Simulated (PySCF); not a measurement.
Timings for C5H8GeN2: KT3 and PBE0

C5H8GeN2 (SMILES Cc1ncnc[c]1[GeH3]) has 16 atoms, and is taken here as neutral and with spin multiplicity 1. A run at the PBE0/def2-SVP level (170 basis functions) took 19 s in PySCF, on 1 thread of an Arm Neoverse N1. Every run below took under a minute.

Neighbour distances include: Ge–C 1.95 Å, C–N 1.32 to 1.33 Å, C–C 1.39 to 1.49 Å, Ge–H 1.49 Å. Single point, computed with PySCF 2.14.0 (with in-house routines). Settings: def2-SVP (170 functions); density fitting; continuum solvent, water. PBE0 took 19 s on 1 thread of an Arm Neoverse N1. Result: energy −2380.74642 hartree, HOMO–LUMO gap 6.38 eV, dipole 2.99 D.

The geometry is the same as above. NMR calculation, run with PySCF 2.14.0 (with in-house routines). Settings: pcSseg-1 (200 functions); density fitting; continuum solvent, water. KT3 took 39 s on 1 thread of an Arm Neoverse N1. Result: mean C shielding 60.2 ppm, mean H shielding 27.01 ppm, HOMO–LUMO gap 4.16 eV.

Times are wall-clock times, each measured once on a host shared with other jobs, which makes it rough. Results belong to these settings; their convergence is not shown here.
